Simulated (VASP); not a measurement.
# NbMnB3: results and run times by method

The system is a crystal of composition NbMnB3. A run at the r²SCAN level (5 atoms, 10×10×6 k mesh) needed 13 min in VASP, with 1 MPI rank on an Intel Xeon.

Cell: 5 atoms, space group P4mm, edges of 3.042, 3.042 and 5.018 Å, angles of 90°, 9.29 Å³ per atom. Single points with forces, stress and populations, run with VASP 6.6.1. Settings: a 10×10×6 k mesh; spin-polarised.
- PBE (plane waves to 500 eV with PAW (B, Mn_pv, Nb_sv)): 7.3 min with 1 MPI rank on an Intel Xeon Platinum 8481C (Sapphire Rapids); no gap, pressure −0.2 GPa, largest force 0.028 eV/Å, net moment 0.35 μB
- r²SCAN (plane waves to 550 eV with PAW (B, Mn_pv, Nb_sv)): 13 min with 1 MPI rank on an Intel Xeon; no gap, pressure −0.3 GPa, largest force 0.259 eV/Å, net moment 0.82 μB

No cost ratio is given, since the runs differ in hardware and settings. The time of r²SCAN includes a first step with PBE, which took 3.2 min.

Each step of the r²SCAN run was launched with `mpirun -np 1 vasp_std > vasp.out`.

Each time is the wall time of a single run on a host shared with other jobs, which makes it rough. The results hold for the settings shown, and need not be converged.
